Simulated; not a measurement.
# How long does HSE06 take for Be63ZnC31?

The system is a supercell of composition Be63ZnC31. A run at the HSE06 level (95 atoms, 1×1×1 shifted k mesh) took 2.0 min, on 7 threads of an Arm Neoverse V2. Every run below took under five minutes.

Cell: 95 atoms, edges of 8.621 Å, angles of 90°, 6.75 Å³ per atom. Single point with forces, populations and analysis of states, run with an electronic-structure code. Settings: plane waves to 420 eV with PAW; a 1×1×1 shifted k mesh; no spin polarisation; symmetry off. HSE06 took 2.0 min on 7 threads of an Arm Neoverse V2. Result: largest force 0.101 eV/Å.

At one k point in this cell, the results of HSE06 may be off.

Starting cell: 95 atoms, edges of 8.621 Å, angles of 90°, 6.75 Å³ per atom. Its atoms' positions may differ from those above. Relaxation of the atoms, computed with an electronic-structure code. Further output: populations. Settings: plane waves to 420 eV with PAW; a 1×1×1 shifted k mesh; no spin polarisation; symmetry off. PBEsol took 49 s on 7 threads of an Arm Neoverse V2. Result: gap 0.74 eV.

The HSE06 run was launched with `dft run in.yaml --threads 7 --pin off --max-ram 13300MiB --runs-dir r --events-out ev --progress --plain`.

Each time is the wall time of a single run on a host shared with other jobs, which makes it rough. The program was a development build of December 2026, and later builds may differ in speed. Gaps lie between the cell's highest filled and lowest empty level on the k mesh. The 1×1×1 mesh is coarse, and a denser one would cost more. The results hold for the settings shown, and need not be converged.
